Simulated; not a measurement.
# How long does r²SCAN take for IrCuZn2?

The system is a crystal of composition IrCuZn2. A relaxation of cell and atoms at the r²SCAN level (4 atoms, 14×14×14 k mesh) finished in 2.2 min, on 1 thread of an Arm Neoverse V1. Every run below took under five minutes.

Starting cell: 4 atoms, space group Fm-3m, edges of 4.254 Å, angles of 60°, 13.61 Å³ per atom. Relaxations of cell and atoms, computed with an electronic-structure code. Settings: a 14×14×14 k mesh; no spin polarisation. Hardware for each run: 1 thread of an Arm Neoverse V1.

| Method | Basis | Relaxed volume (Å³/atom) | Gap (eV) | Wall time |
| --- | --- | --- | --- | --- |
| PBE | PAW, 420 eV | 13.59 | none | 39 s |
| r²SCAN | PAW, 500 eV | 13.12 | none | 2.2 min |

No ratio is drawn from the two times, since the runs differ in settings.

The r²SCAN run was launched with `dft run input.yaml --threads 1 --pin off --max-ram 2560MiB --backend cpu --events-out ev --progress --plain --runs-dir out`.

Times are wall-clock times, each measured once on a host shared with other jobs, which makes it rough. The times of the program are those of a development build of December 2026. Results belong to these settings; their convergence is not shown here.
